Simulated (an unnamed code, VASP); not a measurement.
# The cost of calculations on RhB2N3

The system is a crystal of composition RhB2N3. A relaxation of cell and atoms at the r²SCAN+rVV10 level (6 atoms, 12×12×2 k mesh) needed 96 s in the unnamed code, on 2 threads of an Arm Neoverse N1.

Starting cell: 6 atoms, space group P-3m1, edges of 2.478, 2.478 and 12.897 Å, angles of 90°, 90° and 120°, 11.43 Å³ per atom. Relaxation of cell and atoms, run with the unnamed code. Further output: fields on a grid. Settings: plane waves to 500 eV with PAW; a 12×12×2 k mesh; no spin polarisation. r²SCAN+rVV10 took 96 s on 2 threads of an Arm Neoverse N1. Result: relaxed volume 11.23 Å³/atom, no gap.

The cell is the same as at the start above. Single point with forces, stress and fields on a grid, run with VASP 6.6.1. Settings: plane waves to 520 eV with PAW (B, N, Rh_pv); a 9×9×4 k mesh; no spin polarisation; PBEsol. Result: no gap, pressure 0.1 GPa.

The r²SCAN+rVV10 run was launched with `dft run input.yaml --threads 2 --pin off --max-ram 2211MiB --backend cpu --events-out ev --progress --plain --runs-dir out`.

Times are wall-clock times, each measured once on a host shared with other jobs, which makes it rough. The unnamed code was a development build of December 2026, and later builds may differ in speed. The results hold for the settings shown, and need not be converged.
